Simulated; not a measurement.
# Timings for CHBClIn2: PBE0, CCSD(T) and more

CHBClIn2 (SMILES Cl[B]([In])[CH][In]) has 6 atoms, and is taken here as neutral and with spin multiplicity 2. A run at the CCSD(T)/def2-SVP level (103 basis functions) needed 57 s, on 2 threads of an Arm Neoverse V1.

Neighbour distances include: In–C 2.28 Å, In–B 2.42 Å, B–Cl 1.79 Å, B–C 1.42 Å. Single points, computed with an electronic-structure code. Settings: unrestricted; core potential. Each one ran with 2 threads of an Arm Neoverse V1.

| Method | Basis | Energy (hartree) | Correlation energy (hartree) | Dipole (D) | Wall time | Notes |
| --- | --- | --- | --- | --- | --- | --- |
| PBE0 | def2-TZVPD (241 functions) | −903.85086 | – | 1.71 | 25 s | also forces |
| MP2 | def2-TZVPP (218 functions) | −902.08937 | −0.98951 | – | 46 s | 15 frozen orbitals |
| CCSD(T) | def2-SVP (103 functions) | −901.41359 | −0.54932 | – | 57 s | 15 frozen orbitals |

No ratio to PBE0/def2-TZVPD is drawn for MP2/def2-TZVPP or CCSD(T)/def2-SVP, since the runs differ in settings.

The CCSD(T)/def2-SVP run was launched with `dft run input.yaml --threads 2 --pin off --max-ram 4350MiB --events-out events.jsonl --progress --plain --runs-dir runs`.

Times are wall-clock times, each measured once on a shared host, where other jobs can slow it. The times of the program are those of a development build of December 2026. Unless noted, its times include a search for a lower state from other starts. Results belong to these settings; their convergence is not shown here.
